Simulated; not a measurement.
# Mo2Se3S at 2 levels of theory: results, times and hardware

The system is a crystal of composition Mo2Se3S. A relaxation of cell and atoms at the r²SCAN+rVV10 level (6 atoms, 6×6×4 k mesh) took 6.7 min, on 2 threads of an Intel Xeon at 2.5 GHz (Skylake/Cascade Lake). Every run below took under ten minutes.

Starting cell: 6 atoms, space group P-6m2, edges of 4.586, 4.586 and 6.011 Å, angles of 90°, 90° and 120°, 18.25 Å³ per atom. Relaxation of cell and atoms, run with an electronic-structure code. Settings: plane waves to 500 eV with PAW; a 6×6×4 k mesh; no spin polarisation. r²SCAN+rVV10 took 6.7 min on 2 threads of an Intel Xeon at 2.5 GHz (Skylake/Cascade Lake). Result: relaxed volume 20.28 Å³/atom, no gap.

Starting cell: 6 atoms, space group P-6m2, edges of 4.530, 4.530 and 9.515 Å, angles of 90°, 90° and 120°, 28.18 Å³ per atom. Relaxation of cell and atoms, computed with an electronic-structure code. Settings: plane waves to 420 eV with PAW; a 6×6×2 k mesh; no spin polarisation. PBEsol took 2.4 min on 2 threads of an Intel Xeon at 2.5 GHz (Skylake/Cascade Lake). Result: relaxed volume 18.25 Å³/atom, no gap.

The r²SCAN+rVV10 run was launched with `dft run input.yaml --threads 2 --pin off --max-ram 2211MiB --backend cpu --events-out ev --progress --plain --runs-dir out`.

Each time is the wall time of a single run on a host shared with other jobs, which makes it rough. The times of the program are those of a development build of December 2026. The results hold for the settings shown, and need not be converged.
